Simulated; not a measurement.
# Timings for Si2PN: HF and r²SCAN

Si2PN (SMILES N1=P[Si]#[Si]1) has 4 atoms, and is taken here as neutral and with spin multiplicity 3, which need not be its ground state. A run at the r²SCAN-D4/def2-SVP level (68 basis functions) finished in 6.3 s, on 1 thread of an Arm Neoverse V1.

Neighbour distances: Si–P 2.24 Å, Si–Si 2.51 Å, P–N 1.64 Å, Si–N 1.68 Å. Single points, computed with an electronic-structure code. Settings: unrestricted. Each one ran with 1 thread of an Arm Neoverse V1.

| Method | Basis | Energy (hartree) | Wall time | Notes |
| --- | --- | --- | --- | --- |
| r²SCAN-D4 | def2-SVP (68 functions) | −974.53668 | 6.3 s | no search from other starts |
| HF | STO-3G (32 functions) | −961.71077 | 1.7 s |  |

No ratio is drawn from the two times, since the runs differ in settings. ⟨S²⟩ of the unrestricted determinant reaches 2.35, against 2.00 for a pure spin state.

The r²SCAN-D4/def2-SVP run was launched with `dft run input.yaml --threads 1 --pin off --max-ram 2610MiB --events-out events.jsonl --progress --plain --runs-dir runs`.

Each time is the wall time of a single run on a shared host, where other jobs can slow it. The times of the program are those of a development build of December 2026. Unless noted, its times include a search for a lower state from other starts. Results belong to these settings; their convergence is not shown here.
